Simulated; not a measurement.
# How long does r²SCAN take for YbN?

The system is a crystal of composition YbN. A run at the r²SCAN+U level (4 atoms, 6×6×6 k mesh) finished in 84 s, on 4 threads of an Arm Neoverse N1. Every run below took under five minutes.

Cell: 4 atoms, space group Cmcm, edges of 4.726, 4.726 and 3.297 Å, angles of 90°, 90° and 138.5°, 12.19 Å³ per atom. Single points with forces and stress, computed with an electronic-structure code. Settings: spin-polarised.

| Method | Basis | k mesh | Gap (eV) | Pressure (GPa) | Largest force (eV/Å) | Wall time | Hardware | Notes |
| --- | --- | --- | --- | --- | --- | --- | --- | --- |
| PBE | PAW, 420 eV | 9×9×8 | none | 16.7 | 2.731 | 30 s | 2 threads, Arm Neoverse V2 |  |
| r²SCAN+U | PAW, 500 eV | 6×6×6 | none | 15.2 | 2.214 | 84 s | 4 threads, Arm Neoverse N1 | U = 2 eV on Yb; also populations and fields on a grid |

No ratio is drawn from the two times, since the runs differ in hardware and settings. The forces show that the atoms are well away from equilibrium.

The r²SCAN+U run was launched with `dft run input.yaml --threads 4 --pin off --max-ram 6144MiB --backend cpu --events-out ev --progress --plain --runs-dir out`.

Each time is the wall time of a single run on a host shared with other jobs, which makes it rough. The times of the program are those of a development build of December 2026. With spin, its times can include a search for a lower state. Some runs may not have reached the lowest state. Results belong to these settings; their convergence is not shown here.
